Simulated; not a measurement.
# C5H5ClF4O3Ti at 11 levels of theory: results, times and hardware

C5H5ClF4O3Ti (SMILES CC1=CC(C(F)(F)F)=[O+][Ti-]([OH])([F])([Cl])[O]1) has 19 atoms, and is taken here as neutral and with spin multiplicity 1. A run at the CCSD(T)/def2-TZVPP level (548 basis functions) needed 1.8 min, on one NVIDIA H100 GPU and 11 threads of an AMD EPYC 7R13 (Zen 3).

Neighbour distances include: Ti–Cl 2.21 Å, Ti–F 1.75 Å, Ti–O 1.78 to 2.07 Å, C–F 1.33 Å. Single points, run with an electronic-structure code. Each run used one NVIDIA H100 GPU and 11 threads of an AMD EPYC 7R13 (Zen 3).

| Method | Basis | Energy (hartree) | Correlation energy (hartree) | HOMO–LUMO gap (eV) | Dipole (D) | Wall time | Notes |
| --- | --- | --- | --- | --- | --- | --- | --- |
| LDA | def2-TZVPP (548 functions) | −2119.55439 | – | 3.28 | – | 11 s |  |
| BLYP-D4 | def2-TZVPP (548 functions) | −2128.86155 | – | 3.31 | – | 7.5 s |  |
| B97M-V | def2-TZVPP (548 functions) | −2128.38663 | – | 3.73 | – | 10 s |  |
| r²SCAN-D4 | def2-TZVPP (548 functions) | −2128.49917 | – | 3.66 | 6.63 | 7.0 s | also forces |
| HSE06-D4 | def2-TZVPP (548 functions) | −2127.66999 | – | 4.52 | – | 6.5 s |  |
| LC-ωPBE | def2-TZVPP (548 functions) | −2128.09763 | – | 9.96 | – | 6.0 s |  |
| PBE0-D4 | def2-TZVPP (548 functions) | −2127.72283 | – | 5.29 | – | 7.0 s |  |
| B2PLYP | def2-TZVPP (548 functions) | −2128.09783 | – | – | – | 6.5 s | 22 frozen orbitals |
| MP2 | def2-QZVPP (997 functions) | −2126.55065 | −3.35914 | – | – | 18 s | 22 frozen orbitals |
| RPA@PBE | def2-TZVPP (548 functions) | −2127.63743 | −4.75348 | – | – | 12 s | 22 frozen orbitals |
| CCSD(T) | def2-TZVPP (548 functions) | −2126.39382 | −3.26552 | – | – | 1.8 min | 22 frozen orbitals |

No ratio to LDA/def2-TZVPP is drawn for the higher levels, because of different settings or a GPU on a shared host.

The CCSD(T)/def2-TZVPP run was launched with `dft run in.yaml --threads 11 --pin off --events-out ev --progress --plain --max-ram 174080MiB --backend cuda --devices 0, --max-vram 75GiB`.

Times are wall-clock times, each measured once on a shared host, where other jobs can slow it. The program was a development build of December 2026, and later builds may differ in speed. Unless noted, its times include a search for a lower state from other starts. The results hold for the settings shown, and need not be converged.
